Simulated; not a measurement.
How long does B3LYP take for C8H16?

C8H16 (SMILES CCC1CCCC1C) has 24 atoms, and is taken here as neutral and with spin multiplicity 3, which need not be its ground state. A run at the B3LYP-D4/def2-TZVP level (344 basis functions) finished in 3.4 min, on 4 threads of an Arm Neoverse N1. Every run below took under five minutes.

Neighbour distances: C–C 1.52 to 1.55 Å, C–H 1.09 to 1.10 Å. Single point with forces, computed with an electronic-structure code. Settings: def2-TZVP (344 functions); unrestricted. B3LYP-D4 took 3.4 min on 4 threads of an Arm Neoverse N1. Result: energy −314.34794 hartree, dipole 0.82 D.

Another geometry was used too. Neighbour distances: C–C 1.25 to 1.69 Å, C–H 0.81 to 1.27 Å. No bond of normal length joins its 5 pieces, which come within 1.40 Å. The geometry need not be a minimum. Single point, run with an electronic-structure code. Settings: STO-3G (56 functions); unrestricted. B2PLYP (8 frozen orbitals) took 2.1 s on 4 threads of an AMD EPYC 7R13 (Zen 3). Result: energy −309.34527 hartree.

The B3LYP-D4/def2-TZVP run was launched with:
    dft run input.yaml --threads 4 --pin off --max-ram 11264MiB --backend cpu --events-out ev --progress --plain --runs-dir out

Times are wall-clock times, each measured once on a shared host, where other jobs can slow it. The program was a development build of December 2026, and later builds may differ in speed. Unless noted, its times include a search for a lower state from other starts. Results belong to these settings; their convergence is not shown here.
